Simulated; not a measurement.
# C2H2OSe: results and run times by method

C2H2OSe has 6 atoms, and is taken here as neutral and with spin multiplicity 1. A run at the CCSD(T)/def2-TZVPP level (169 basis functions) took 20 s, on 2 threads of an AMD EPYC 9R45 (Zen 5). Every run below took under a minute.

Neighbour distances include: C–Se 1.70 Å, C–O 1.36 Å, C–C 1.31 Å, O–H 0.96 Å. Single points, run with an electronic-structure code. Settings: def2-TZVPP (169 functions). Each run used 2 threads of an AMD EPYC 9R45 (Zen 5).
- PBE-D4: 0.85 s; energy −2553.65453 hartree
- r²SCAN-D4: 1.6 s; energy −2554.08826 hartree
- B3LYP-D4: 1.1 s; energy −2554.22494 hartree
- PBE0-D4: 1.1 s; energy −2553.72469 hartree, HOMO–LUMO gap 3.11 eV
- ωB97M-V: 2.7 s; energy −2553.99233 hartree
- CCSD(T) (12 frozen orbitals): 20 s; energy −2552.44692 hartree, correlation energy −0.86141 hartree

At the same numerical settings on the same kind of machine, ωB97M-V took about 1.7 times as long as r²SCAN-D4, and CCSD(T) about 13 times.

The CCSD(T) run was launched with `dft run in.yaml --threads 2 --pin off --events-out ev --progress --plain --max-ram 4352MiB`.

Each time is the wall time of a single run on a host shared with other jobs, which makes it rough. The times of the program are those of a development build of December 2026. Unless noted, its times include a search for a lower state from other starts. Results belong to these settings; their convergence is not shown here.
